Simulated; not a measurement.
# Si2PH5: results and run times by method

Si2PH5 (SMILES [SiH2+][P][SiH3]) has 8 atoms, and is taken here with a charge of +1 and with spin multiplicity 2. A run at the r²SCAN-D4/def2-SVP level (79 basis functions) took 5.7 s, on 1 thread of an Arm Neoverse V2.

Neighbour distances: Si–P 2.14 to 2.34 Å, Si–H 1.46 Å. Single points, run with an electronic-structure code. Settings: unrestricted. Each run used 1 thread of an Arm Neoverse V2.
- r²SCAN-D4 (def2-SVP, 79 functions; no search from other starts): 5.7 s; energy −922.62448 hartree
- HF (STO-3G, 32 functions): 0.40 s; energy −910.82361 hartree

No ratio is drawn from the two times, since the runs differ in settings.

The r²SCAN-D4/def2-SVP run was launched with `dft run input.yaml --threads 1 --pin off --max-ram 2610MiB --events-out events.jsonl --progress --plain --runs-dir runs`.

Times are wall-clock times, each measured once on a host shared with other jobs, which makes it rough. The program was a development build of December 2026, and later builds may differ in speed. Unless noted, its times include a search for a lower state from other starts. The results hold for the settings shown, and need not be converged.
